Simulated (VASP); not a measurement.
# The cost of calculations on Ca2Mg2

The system is a slab of composition Ca2Mg2. A run at the r²SCAN level (4 atoms, 3×5×1 k mesh) took 4.3 min in VASP, with 1 MPI rank on an Intel Xeon. Every run below took under five minutes.

Cell: 4 atoms, edges of 5.696, 3.862 and 14.848 Å, angles of 90°. Single point with forces and stress, computed with VASP 6.6.1. Settings: plane waves to 580 eV with PAW (Ca_sv, Mg); a 3×5×1 k mesh; no spin polarisation. r²SCAN took 4.3 min with 1 MPI rank on an Intel Xeon. Result: no gap, largest force 0.230 eV/Å.

The time of r²SCAN includes a first step with PBE, which took 70 s.

Another structure of this composition: 4 atoms, edges of 5.696, 3.862 and 19.848 Å, angles of 90°. Single point with forces and stress, run with VASP 6.6.1. Settings: plane waves to 520 eV with PAW (Ca_sv, Mg); a 3×5×1 k mesh; no spin polarisation. PBEsol-D4 took 2.5 min with 1 MPI rank on an Intel Xeon. Result: no gap, largest force 0.248 eV/Å.

Each step of the r²SCAN run was launched with `mpirun -np 1 vasp_std > vasp.out`.

Times are wall-clock times, each measured once on a shared host, where other jobs can slow it. The results hold for the settings shown, and need not be converged.
